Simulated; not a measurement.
How long does B3LYP take for GdZnGe?

The system is a crystal of composition GdZnGe. A run at the B3LYP level (3 atoms, 6×6×4 k mesh) finished in 75 s, on 4 threads of an Arm Neoverse V2, building on an earlier run. Every run below took under five minutes.

Cell: 3 atoms, space group P-6m2, edges of 4.224, 4.224 and 4.194 Å, angles of 90°, 90° and 120°, 21.60 Å³ per atom. Single points with forces, stress and populations, computed with an electronic-structure code. Settings: plane waves to 420 eV with PAW; a 6×6×4 k mesh; spin-polarised. Each one ran with 4 threads of an Arm Neoverse V2.

Method  Gap (eV)  Pressure (GPa)  Net moment (μB)  Wall time  Notes
PBE     none      −1.6            7.24             4.7 s      also fields on a grid
B3LYP   none      0.4             7.26             75 s       started from an earlier run; also DOS
PBE0    none      −2.5            7.35             78 s       started from an earlier run; also DOS and fields on a grid

No ratio to PBE is drawn for B3LYP or PBE0, since the runs differ in settings.

The starting cell is the same as above. Relaxation at fixed volume, computed with an electronic-structure code. Further output: populations. Settings: plane waves to 500 eV with PAW; a 6×6×6 k mesh; spin-polarised; started from an earlier run. r²SCAN+U (U = 4 eV on Gd) took 25 s on 4 threads of an Intel Xeon Platinum 8259CL (Cascade Lake). Result: no gap, net moment 7.38 μB.

The B3LYP run was launched with:
    dft run input.yaml --threads 4 --pin off --max-ram 6144MiB --backend cpu --events-out ev --progress --plain --runs-dir out

Times are wall-clock times, each measured once on a host shared with other jobs, which makes it rough. The times of the program are those of a development build of December 2026. With spin, its times can include a search for a lower state. The results hold for the settings shown, and need not be converged.
